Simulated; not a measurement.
# Timings for C2H10O3Si2: r²SCAN, CCSD(T) and more

C2H10O3Si2 (SMILES CCO[SiH2]O[SiH2]O) has 17 atoms, and is taken here as neutral and with spin multiplicity 1. A run at the CCSD(T)/def2-SVP level (156 basis functions) needed 44 s, on 4 threads of an Arm Neoverse V2. Every run below took under a minute.

Neighbour distances include: Si–O 1.65 to 1.68 Å, C–O 1.42 Å, C–C 1.52 Å, Si–H 1.48 to 1.49 Å. Single points, run with an electronic-structure code. Each run used 4 threads of an Arm Neoverse V2.
- MP2 (def2-TZVPP, 379 functions; 15 frozen orbitals): 12 s; energy −885.67457 hartree, correlation energy −1.30596 hartree
- CCSD(T) (def2-SVP, 156 functions; 15 frozen orbitals): 44 s; energy −884.90317 hartree, correlation energy −1.12829 hartree

No ratio is drawn from the two times, since the runs differ in settings.

Another geometry was used too. Neighbour distances include: Si–O 1.61 to 1.64 Å, C–O 1.40 Å, C–C 1.52 Å, Si–H 1.46 Å. Single point, computed with an electronic-structure code. Settings: def2-SVP (156 functions); no search from other starts. r²SCAN-D4 took 2.3 s on 4 threads of an Arm Neoverse V2. Result: energy −886.41271 hartree.

The CCSD(T)/def2-SVP run was launched with `dft run input.yaml --threads 4 --pin off --max-ram 7830MiB --events-out events.jsonl --progress --plain --runs-dir runs`.

Each time is the wall time of a single run on a shared host, where other jobs can slow it. The program was a development build of December 2026, and later builds may differ in speed. Unless noted, its times include a search for a lower state from other starts. The results hold for the settings shown, and need not be converged.
